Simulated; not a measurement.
# The cost of calculations on Ni2Ga2Al

The system is a crystal of composition Ni2Ga2Al. A relaxation of cell and atoms at the r²SCAN level (10 atoms, 10×8×6 k mesh) needed 8.4 min, on 2 threads of an Arm Neoverse V1. Every run below took under ten minutes.

Starting cell: 10 atoms, space group P-3m1, edges of 4.014, 4.858 and 6.953 Å, angles of 90°, 13.56 Å³ per atom. Relaxation of cell and atoms, run with an electronic-structure code. Settings: plane waves to 500 eV with PAW; a 10×8×6 k mesh; no spin polarisation. r²SCAN took 8.4 min on 2 threads of an Arm Neoverse V1. Result: relaxed volume 13.50 Å³/atom, no gap.

Starting cell: 10 atoms, space group P-3m1, edges of 4.007, 4.852 and 6.941 Å, angles of 90°, 13.49 Å³ per atom. Relaxation of cell and atoms, computed with an electronic-structure code. Settings: plane waves to 420 eV with PAW; a 10×8×6 k mesh; no spin polarisation. PBEsol took 7.5 min on 2 threads of an Arm Neoverse N1. Result: relaxed volume 13.44 Å³/atom, no gap.

The r²SCAN run was launched with `dft run input.yaml --threads 2 --pin off --max-ram 5120MiB --backend cpu --events-out ev --progress --plain --runs-dir out`.

Each time is the wall time of a single run on a host shared with other jobs, which makes it rough. The times of the program are those of a development build of December 2026. The results hold for the settings shown, and need not be converged.
